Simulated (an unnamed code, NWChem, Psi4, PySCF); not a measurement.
# Timings for BBrCl2: PBE, CCSD(T) and more

BBrCl2 (SMILES ClB(Cl)Br) has 4 atoms, and is taken here as neutral and with spin multiplicity 1. A run at the CCSD(T)/def2-TZVPP level (163 basis functions) needed 17 s in the unnamed code, on one NVIDIA H100 GPU and 2 threads of an AMD EPYC 7R13 (Zen 3).

Neighbour distances: B–Br 1.90 Å, B–Cl 1.73 Å. Single points, run with the unnamed code.

| Method | Basis | Energy (hartree) | Correlation energy (hartree) | HOMO–LUMO gap (eV) | Wall time | Hardware | Notes |
| --- | --- | --- | --- | --- | --- | --- | --- |
| PBE | cc-pVDZ (77 functions) | −3518.70409 | – | 4.68 | 6.9 s | 1 thread, Arm Neoverse V1 |  |
| revPBE | cc-pVDZ (77 functions) | −3519.10745 | – | 4.73 | 6.9 s | 1 thread, Arm Neoverse V1 |  |
| r²SCAN | cc-pVDZ (77 functions) | −3519.41783 | – | 5.30 | 16 s | 1 thread, Arm Neoverse V1 |  |
| HF | cc-pVDZ (77 functions) | −3516.19932 | – | 13.75 | 3.6 s | 1 thread, Arm Neoverse V1 |  |
| HSE06 | cc-pVDZ (77 functions) | −3518.86323 | – | 6.14 | 11 s | 1 thread, Arm Neoverse V1 |  |
| PBE0 | cc-pVDZ (77 functions) | −3518.87542 | – | 6.93 | 9.3 s | 1 thread, Arm Neoverse V1 |  |
| ωB97M-V | cc-pVDZ (77 functions) | −3519.31427 | – | 11.25 | 66 s | 1 thread, Arm Neoverse V1 |  |
| PBE-QIDH | cc-pVDZ (77 functions) | −3518.30020 | – | – | 15 s | 1 thread, Arm Neoverse V1 | 20 frozen orbitals |
| MP2 | cc-pVDZ (77 functions) | −3516.67913 | −0.47980 | – | 3.9 s | 1 thread, Arm Neoverse V1 | 20 frozen orbitals |
| RPA@PBE | cc-pVDZ (77 functions) | −3516.91813 | −0.75233 | – | 14 s | 1 thread, Arm Neoverse V1 | 20 frozen orbitals |
| CCSD(T) | cc-pVDZ (77 functions) | −3516.72348 | −0.52415 | – | 12 s | 1 thread, Arm Neoverse V1 | 20 frozen orbitals |
| CCSD(T) | def2-TZVPP (163 functions) | −3517.06460 | −0.81520 | – | 17 s | 1 × NVIDIA H100 + 2 threads, AMD EPYC 7R13 (Zen 3) | 20 frozen orbitals |

With matching settings and hardware, r²SCAN/cc-pVDZ took about 2.3 times as long as PBE/cc-pVDZ, PBE0/cc-pVDZ about 1.3 times and MP2/cc-pVDZ about 0.57 times. A ratio under one can come from fewer iterations or a quieter host. No ratio to PBE/cc-pVDZ is drawn for the other higher levels, because of different hardware or settings or possibly different loads on the hosts. MP2/cc-pVDZ gives 92 % of the correlation energy of CCSD(T)/cc-pVDZ. A busy host probably lengthened the run of CCSD(T)/def2-TZVPP.

Another geometry was used too. Neighbour distances: B–Br 1.88 Å, B–Cl 1.72 Å. Single point, computed with PySCF 2.14.0. Settings: cc-pVTZ (141 functions), G₀W₀@TPSSh on 1 thread of an Arm Neoverse V1. Result: HOMO–LUMO gap 10.72 eV.

The GW gap is that between quasiparticle levels.

Neighbour distances: B–Br 1.90 Å, B–Cl 1.73 Å. Single points, computed with Psi4 1.11.

| Method | Basis | Energy (hartree) | Correlation energy (hartree) | HOMO–LUMO gap (eV) | Dipole (D) | Hardware | Notes |
| --- | --- | --- | --- | --- | --- | --- | --- |
| PBE | cc-pVDZ (77 functions) | −3518.70409 | – | 4.69 | 0.01 | 1 thread, Intel Xeon Platinum 8488C (Sapphire Rapids) | also forces |
| r²SCAN | cc-pVDZ (77 functions) | −3519.41786 | – | 5.30 | 0.02 | 1 thread, Intel Xeon Platinum 8488C (Sapphire Rapids) |  |
| HF | cc-pVDZ (77 functions) | −3516.19932 | – | 13.75 | 0.04 | 1 thread, Intel Xeon 6975P-C (Granite Rapids) |  |
| B3LYP | 6-31G* (82 functions) | −3519.22564 | – | 6.41 | 0.01 | 1 thread, AMD EPYC 7R43 (Zen 3) | also forces |
| DSD-PBEP86 | cc-pVDZ (77 functions) | −3517.84829 | – | – | – | 1 thread, Intel Xeon Platinum 8259CL (Cascade Lake) | 20 frozen orbitals; density fitting for correlation |
| MP2 | cc-pVDZ (77 functions) | −3516.67913 | −0.47980 | – | – | 1 thread, Intel Xeon 6975P-C (Granite Rapids) | 20 frozen orbitals |
| MP3 | cc-pVDZ (77 functions) | −3516.70772 | −0.50839 | – | – | 1 thread, Intel Xeon Platinum 8259CL (Cascade Lake) | 20 frozen orbitals |
| CCSD | cc-pVDZ (77 functions) | −3516.70954 | −0.51021 | – | – | 1 thread, Intel Xeon 6975P-C (Granite Rapids) | 20 frozen orbitals |

MP2/cc-pVDZ gives 94 % of the correlation energy of CCSD/cc-pVDZ.

The geometry is the same as just above. Single points, run with NWChem 7.3.0. Settings: cc-pVDZ (77 functions).

| Method | Energy (hartree) | Correlation energy (hartree) | HOMO–LUMO gap (eV) | Dipole (D) | Hardware | Notes |
| --- | --- | --- | --- | --- | --- | --- |
| revPBE | −3519.10745 | – | 4.73 | 0.01 | 1 thread, Intel Xeon Platinum 8488C (Sapphire Rapids) | also forces |
| r²SCAN | −3519.41783 | – | 5.30 | 0.02 | 1 thread, Intel Xeon Platinum 8488C (Sapphire Rapids) | also forces |
| B3LYP | −3519.56014 | – | 6.47 | 0.01 | 1 thread, Intel Xeon Platinum 8488C (Sapphire Rapids) | also forces |
| B2PLYP | −3518.75795 | – | – | – | 1 thread, AMD EPYC 9R45 (Zen 5) | 20 frozen orbitals |
| MP2 | −3516.67913 | −0.47980 | – | – | 1 thread, Intel Xeon 6975P-C (Granite Rapids) | 20 frozen orbitals; also forces |
| MP3 | −3516.70772 | −0.50839 | – | – | 1 thread, AMD EPYC 9R45 (Zen 5) | 20 frozen orbitals |
| CCSD(T) | −3516.72348 | −0.52415 | – | – | 1 thread, Intel Xeon 6975P-C (Granite Rapids) | 20 frozen orbitals |

MP2 gives 92 % of the correlation energy of CCSD(T).

The CCSD(T)/def2-TZVPP run was launched with `dft run in.yaml --threads 2 --pin off --events-out ev --progress --plain --max-ram 32768MiB --backend cuda --devices 0, --max-vram 18GiB`.

Each time is the wall time of a single run on a shared host, where other jobs can slow it. Other jobs may have used the GPU too. The unnamed code was a development build of December 2026, and later builds may differ in speed. Unless noted, its times include a search for a lower state from other starts. Results belong to these settings; their convergence is not shown here.
